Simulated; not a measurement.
# How long does CCSD(T) take for C5H7NOSe?

C5H7NOSe (SMILES NC(=O)C1CC=C[Se]1) has 15 atoms, and is taken here as neutral and with spin multiplicity 1. A run at the CCSD(T)/def2-SVP level (165 basis functions) took 75 s, on 4 threads of an Arm Neoverse V2. Every run below took under five minutes.

Neighbour distances include: C–Se 1.92 to 2.00 Å, C–O 1.22 Å, C–N 1.35 Å, C–C 1.34 to 1.54 Å. Single points, run with an electronic-structure code. Hardware for each run: 4 threads of an Arm Neoverse V2.

| Method | Basis | Energy (hartree) | Correlation energy (hartree) | Wall time | Notes |
| --- | --- | --- | --- | --- | --- |
| MP2 | def2-TZVPP (363 functions) | −2724.20995 | −1.52102 | 16 s | 16 frozen orbitals |
| CCSD(T) | def2-SVP (165 functions) | −2723.36435 | −1.34230 | 75 s | 16 frozen orbitals |

No ratio is drawn from the two times, since the runs differ in settings.

Another geometry was used too. Neighbour distances include: C–Se 1.89 to 2.01 Å, C–O 1.21 Å, C–N 1.35 Å, C–C 1.32 to 1.53 Å. Single point, run with an electronic-structure code. Settings: def2-SVP (165 functions); no search from other starts. r²SCAN-D4 took 2.3 s on 4 threads of an Arm Neoverse V2. Result: energy −2725.55609 hartree.

The CCSD(T)/def2-SVP run was launched with `dft run input.yaml --threads 4 --pin off --max-ram 7830MiB --events-out events.jsonl --progress --plain --runs-dir runs`.

Each time is the wall time of a single run on a shared host, where other jobs can slow it. The times of the program are those of a development build of December 2026. Unless noted, its times include a search for a lower state from other starts. The results hold for the settings shown, and need not be converged.
